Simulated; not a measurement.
C2H7GaN2 at 8 levels of theory: results, times and hardware

C2H7GaN2 has 12 atoms, and is taken here with a charge of +1 and with spin multiplicity 2. A run at the CCSD(T)/def2-TZVPP level (270 basis functions) needed 49 s, on one NVIDIA H100 GPU and 2 threads of an AMD EPYC 7R13 (Zen 3). Every run below took under a minute.

Neighbour distances include: Ga–N 1.84 to 1.85 Å, Ga–C 2.38 Å, C–N 1.43 to 1.46 Å, Ga–H 1.54 Å. Single points, run with an electronic-structure code. Settings: unrestricted.

Method     Basis                       Energy (hartree)  Correlation energy (hartree)  Wall time  Hardware                                            Notes
PBE-D4     def2-TZVPP (270 functions)  −2114.02747       –                             20 s       2 threads, AMD EPYC 7R13 (Zen 3)
r²SCAN-D4  def2-TZVPP (270 functions)  −2114.43456       –                             26 s       2 threads, AMD EPYC 7R13 (Zen 3)
B3LYP-D4   def2-TZVPP (270 functions)  −2114.61544       –                             25 s       2 threads, AMD EPYC 7R13 (Zen 3)
PBE0-D4    def2-TZVPP (270 functions)  −2114.08109       –                             19 s       2 threads, AMD EPYC 7R13 (Zen 3)
ωB97M-V    def2-TZVPP (270 functions)  −2114.35700       –                             43 s       2 threads, AMD EPYC 7R13 (Zen 3)
B2PLYP     def2-TZVPP (270 functions)  −2114.02046       –                             47 s       2 threads, AMD EPYC 7R13 (Zen 3)                    13 frozen orbitals
MP2        def2-QZVPP (527 functions)  −2113.03943       −1.22648                      22 s       1 × NVIDIA H100 + 2 threads, AMD EPYC 7R13 (Zen 3)  13 frozen orbitals
CCSD(T)    def2-TZVPP (270 functions)  −2112.77246       −1.00884                      49 s       1 × NVIDIA H100 + 2 threads, AMD EPYC 7R13 (Zen 3)  13 frozen orbitals

No ratio to PBE-D4/def2-TZVPP is drawn for the higher levels, because of different hardware or settings or searches for a lower state.

The CCSD(T)/def2-TZVPP run was launched with:
    dft run in.yaml --threads 2 --pin off --events-out ev --progress --plain --max-ram 32768MiB --backend cuda --devices 0, --max-vram 18GiB

Times are wall-clock times, each measured once on a host shared with other jobs, which makes it rough. Other jobs may have used the GPU too. The times of the program are those of a development build of December 2026. Unless noted, its times include a search for a lower state from other starts. The results hold for the settings shown, and need not be converged.
